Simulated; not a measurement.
# How long does CCSD(T) take for CH4AlOSi?

CH4AlOSi has 8 atoms, and is taken here as neutral and with spin multiplicity 2. A run at the CCSD(T)/def2-SVP level (84 basis functions) took 7.8 s, on 2 threads of an Arm Neoverse V1. Every run below took under ten seconds.

Neighbour distances include: Al–Si 2.53 Å, Si–O 1.70 Å, Al–O 1.75 Å, Si–C 1.91 Å. Single points, computed with an electronic-structure code. Settings: unrestricted. Hardware for each run: 2 threads of an Arm Neoverse V1.
- MP2 (def2-TZVPP, 202 functions; 12 frozen orbitals): 5.1 s; energy −646.59874 hartree, correlation energy −0.58119 hartree
- CCSD(T) (def2-SVP, 84 functions; 12 frozen orbitals): 7.8 s; energy −646.19472 hartree, correlation energy −0.51214 hartree

No ratio is drawn from the two times, since the runs differ in settings.

Another geometry was used too. Neighbour distances include: Al–Si 2.53 Å, Si–O 1.68 Å, Al–O 1.71 Å, Si–C 1.97 Å. Single point, computed with an electronic-structure code. Settings: def2-SVP (84 functions); unrestricted; no search from other starts. r²SCAN-D4 took 3.0 s on 2 threads of an Arm Neoverse V1. Result: energy −647.30774 hartree.

The CCSD(T)/def2-SVP run was launched with `dft run input.yaml --threads 2 --pin off --max-ram 4350MiB --events-out events.jsonl --progress --plain --runs-dir runs`.

Each time is the wall time of a single run on a host shared with other jobs, which makes it rough. The times of the program are those of a development build of December 2026. Unless noted, its times include a search for a lower state from other starts. The results hold for the settings shown, and need not be converged.
